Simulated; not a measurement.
# Si215O: results and run times by method

The system is a supercell of composition Si215O with a charge of −2 per cell. A run at the HSE06 level (216 atoms, 1×1×1 shifted k mesh) needed 5.5 min, on one NVIDIA GB300 GPU and 8 threads of an Arm Neoverse V2. Every run below took under ten minutes.

Cell: 216 atoms, edges of 16.298 Å, angles of 90°, 20.04 Å³ per atom. Single point with forces, populations and analysis of states, computed with an electronic-structure code. Settings: plane waves to 420 eV with PAW; a 1×1×1 shifted k mesh; no spin polarisation; symmetry off. HSE06 took 5.5 min on one NVIDIA GB300 GPU and 8 threads of an Arm Neoverse V2. Result: gap 0.32 eV, largest force 0.454 eV/Å.

Another structure of this composition, at the start: 216 atoms, edges of 16.409 Å, angles of 90°, 20.46 Å³ per atom. Relaxation of the atoms, computed with an electronic-structure code. Settings: plane waves to 420 eV with PAW (an earlier set); a 1×1×1 k mesh; no spin polarisation. PBE took 2.3 min on 8 threads of an AMD EPYC 9R45 (Zen 5). Result: gap 0.09 eV.

The HSE06 run was launched with `dft run in.yaml --threads 8 --pin off --max-ram 118750MiB --runs-dir r --events-out ev --progress --plain --backend cuda --devices 0,`.

Each time is the wall time of a single run on a host shared with other jobs, which makes it rough. Other jobs may have used the GPU too. The times of the program are those of a development build of December 2026. Gaps lie between the cell's highest filled and lowest empty level on the k mesh. The results hold for the settings shown, and need not be converged.
